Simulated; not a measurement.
# The cost of calculations on OsNHO3

OsNHO3 has 6 atoms, and is taken here with a charge of −1 and with spin multiplicity 2. A run at the PBE0-D4/def2-TZVPD level (209 basis functions) finished in 14 s, on 4 threads of an Arm Neoverse V1, building on an earlier run. Every run below took under a minute.

Neighbour distances: Os–O 1.70 Å, Os–N 1.71 Å, N–H 1.01 Å. Single points, run with an electronic-structure code. Settings: def2-TZVPD (209 functions); unrestricted; no search from other starts; core potential; started from an earlier run. Each run used 4 threads of an Arm Neoverse V1.
- PBE-D4: 11 s; energy −371.70156 hartree
- r²SCAN-D4: 20 s; energy −371.83071 hartree
- PBE0-D4: 14 s; energy −371.57996 hartree

No ratio to PBE-D4 is drawn for r²SCAN-D4 or PBE0-D4, because of a start from an earlier run. The highest filled level lies above zero in at least one run, where the extra charge is then held only by the finite basis.

The PBE0-D4 run was launched with `dft run in.yaml --threads 4 --pin off --events-out ev --progress --plain --max-ram 3916MiB`.

Times are wall-clock times, each measured once on a shared host, where other jobs can slow it. The times of the program are those of a development build of December 2026. The results hold for the settings shown, and need not be converged.
